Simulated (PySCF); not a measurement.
# C4H3O: results and run times by method

C4H3O has 8 atoms, and is taken here with a charge of +1 and with spin multiplicity 3, which need not be its ground state. A run at the PBE0-D3(BJ)/def2-TZVP level (173 basis functions) finished in 8.7 s in PySCF, on 1 thread of an Arm Neoverse V1. Every run below took under a minute.

Neighbour distances: C–O 1.30 to 1.35 Å, C–C 1.38 to 1.42 Å, C–H 1.09 Å. Single points, computed with PySCF 2.14.0 (with in-house routines). Settings: def2-TZVP (173 functions); unrestricted; density fitting. Hardware for each run: 1 thread of an Arm Neoverse V1.
- LDA: 12 s; energy −227.13750 hartree
- PBE0-D3(BJ): 8.7 s; energy −228.83282 hartree

With matching settings and hardware, PBE0-D3(BJ) took about 0.71 times as long as LDA. A ratio under one can come from fewer iterations or a quieter host.

Each time is the wall time of a single run on a host shared with other jobs, which makes it rough. The results hold for the settings shown, and need not be converged.
